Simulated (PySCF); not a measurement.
# C6H4ClNO2 at 4 levels of theory: results, times and hardware

C6H4ClNO2 (SMILES O=[N+]([O-])c1ccc(Cl)cc1) has 14 atoms, and is taken here as neutral and with spin multiplicity 1. An NMR calculation at the PBE0/pcSseg-2 level (423 basis functions) took 2.9 min in PySCF, on 2 threads of an AMD EPYC.

Neighbour distances include: C–Cl 1.72 Å, N–O 1.21 Å, C–N 1.46 Å, C–C 1.38 to 1.39 Å. NMR calculations, run with PySCF 2.14.0 (with in-house routines). Settings: pcSseg-2 (423 functions); density fitting. Hardware for each run: 2 threads of an AMD EPYC.

| Method | Mean C shielding (ppm) | Mean H shielding (ppm) | HOMO–LUMO gap (eV) | Wall time | Notes |
| --- | --- | --- | --- | --- | --- |
| KT3 | 51.1 | 23.71 | 3.46 | 2.9 min |  |
| B97-2 | 44.5 | 23.46 | 5.00 | 2.6 min |  |
| PBE0 | 42.3 | 23.28 | 5.29 | 2.9 min | also field gradients |
| ωB97X-D | 40.9 | 23.35 | 8.73 | 3.4 min |  |

On like hardware and at like settings, ωB97X-D took about 1.1 times as long as KT3. No ratio to KT3 is drawn for PBE0, since the runs differ in settings.

Times are wall-clock times, each measured once on a host shared with other jobs, which makes it rough. The results hold for the settings shown, and need not be converged.
